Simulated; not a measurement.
The cost of calculations on CH6FNOSi

CH6FNOSi has 11 atoms, and is taken here as neutral and with spin multiplicity 1. A run at the CCSD(T)/def2-TZVPP level (250 basis functions) finished in 24 s, on 8 threads of an AMD EPYC 9R45 (Zen 5). Every run below took under a minute.

Neighbour distances include: Si–C 1.93 Å, C–O 1.31 Å, C–N 1.31 Å, Si–H 1.51 Å. No bond of normal length joins HF and CH5NOSi, which come within 1.70 Å. Single points, run with an electronic-structure code. Each run used 8 threads of an AMD EPYC 9R45 (Zen 5).

Method     Basis                       Energy (hartree)  Correlation energy (hartree)  HOMO–LUMO gap (eV)  Wall time  Notes
LDA        def2-TZVPP (250 functions)  −557.97695        –                             –                   0.40 s
PBE-D4     def2-TZVPP (250 functions)  −560.69731        –                             –                   0.50 s
B97M-V     def2-TZVPP (250 functions)  −560.97877        –                             –                   1.2 s
r²SCAN-D4  def2-TZVPP (250 functions)  −560.96853        –                             –                   0.75 s
HF         STO-3G (35 functions)       −551.97486        –                             –                   0.10 s
B3LYP-D4   def2-TZVPP (250 functions)  −561.16423        –                             –                   0.60 s
PBE0-D4    def2-TZVPP (250 functions)  −560.72264        –                             4.83                0.65 s
ωB97M-V    def2-TZVPP (250 functions)  −561.00965        –                             –                   1.4 s
PBE-QIDH   def2-TZVPP (250 functions)  −560.58806        –                             –                   1.2 s      9 frozen orbitals
MP2        def2-QZVPP (478 functions)  −560.23011        −1.08654                      –                   4.0 s      9 frozen orbitals
RPA@PBE    def2-TZVPP (250 functions)  −560.66443        −1.61248                      –                   1.1 s      9 frozen orbitals
CCSD(T)    def2-TZVPP (250 functions)  −560.20341        −1.08062                      –                   24 s       9 frozen orbitals

On like hardware and at like settings, PBE-QIDH/def2-TZVPP took about as long as B97M-V/def2-TZVPP, RPA@PBE/def2-TZVPP about as long and CCSD(T)/def2-TZVPP about 20 times as long. No ratio to B97M-V/def2-TZVPP is drawn for B3LYP-D4/def2-TZVPP, PBE0-D4/def2-TZVPP or MP2/def2-QZVPP, because of different settings or a very short run.

The CCSD(T)/def2-TZVPP run was launched with:
    dft run in.yaml --threads 8 --pin off --events-out ev --progress --plain --max-ram 19148MiB

Each time is the wall time of a single run on a shared host, where other jobs can slow it. The program was a development build of December 2026, and later builds may differ in speed. Unless noted, its times include a search for a lower state from other starts. Results belong to these settings; their convergence is not shown here.
